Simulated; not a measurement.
# The cost of calculations on Li7H6

Li7H6 has 13 atoms, and is taken here as neutral and with spin multiplicity 2. A run at the CCSD(T)/def2-TZVP level (134 basis functions) finished in 1.7 min, on 2 threads of an Arm Neoverse V2, building on an earlier run. Every run below took under five minutes.

Neighbour distances: Li–Li 2.48 to 3.11 Å, Li–H 1.67 to 1.87 Å. Single points, computed with an electronic-structure code. Settings: def2-TZVP (134 functions); unrestricted; no search from other starts; started from an earlier run. Hardware for each run: 2 threads of an Arm Neoverse V2.

| Method | Energy (hartree) | Correlation energy (hartree) | Dipole (D) | Wall time | Notes |
| --- | --- | --- | --- | --- | --- |
| PBE-D4 | −56.13388 | – | 0.86 | 3.7 s | also forces |
| r²SCAN-D4 | −56.27186 | – | – | 7.0 s |  |
| B3LYP-D4 | −56.40531 | – | – | 4.4 s |  |
| CAM-B3LYP-D4 | −56.24234 | – | – | 6.0 s |  |
| PBE0-D4 | −56.17437 | – | – | 3.9 s |  |
| CCSD(T) | −56.13799 | −0.43738 | – | 1.7 min | no frozen orbitals |

No ratio to PBE-D4 is drawn for the higher levels, since the runs differ in settings.

The CCSD(T) run was launched with `dft run in.yaml --threads 2 --pin off --events-out ev --progress --plain --max-ram 4352MiB`.

Times are wall-clock times, each measured once on a host shared with other jobs, which makes it rough. The program was a development build of December 2026, and later builds may differ in speed. Results belong to these settings; their convergence is not shown here.
